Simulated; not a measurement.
# MgNHTe: results and run times by method

MgNHTe (SMILES [NH]1[Mg][Te]1) has 4 atoms, and is taken here as neutral and with spin multiplicity 1. A run at the CCSD(T)/def2-TZVPP level (127 basis functions) took 29 s, on 2 threads of an Arm Neoverse V2. Every run below took under a minute.

Neighbour distances: Mg–Te 2.52 Å, N–Te 2.21 Å, Mg–N 1.90 Å, N–H 1.01 Å. Single points, computed with an electronic-structure code. Settings: def2-TZVPP (127 functions); core potential. Each run used 2 threads of an Arm Neoverse V2.
- PBE-D4: 3.1 s; energy −523.25741 hartree
- r²SCAN-D4: 4.6 s; energy −523.49211 hartree
- B3LYP-D4: 3.3 s; energy −523.55650 hartree
- PBE0-D4: 3.1 s; energy −523.28402 hartree, HOMO–LUMO gap 1.33 eV
- ωB97M-V: 12 s; energy −523.38069 hartree
- CCSD(T) (6 frozen orbitals): 29 s; energy −522.49429 hartree, correlation energy −0.88142 hartree

At the same numerical settings on the same kind of machine, r²SCAN-D4 took about 1.5 times as long as PBE-D4, ωB97M-V about 3.9 times and CCSD(T) about 9.3 times.

The CCSD(T) run was launched with `dft run in.yaml --threads 2 --pin off --events-out ev --progress --plain --max-ram 4352MiB`.

Times are wall-clock times, each measured once on a host shared with other jobs, which makes it rough. The program was a development build of December 2026, and later builds may differ in speed. Unless noted, its times include a search for a lower state from other starts. Results belong to these settings; their convergence is not shown here.
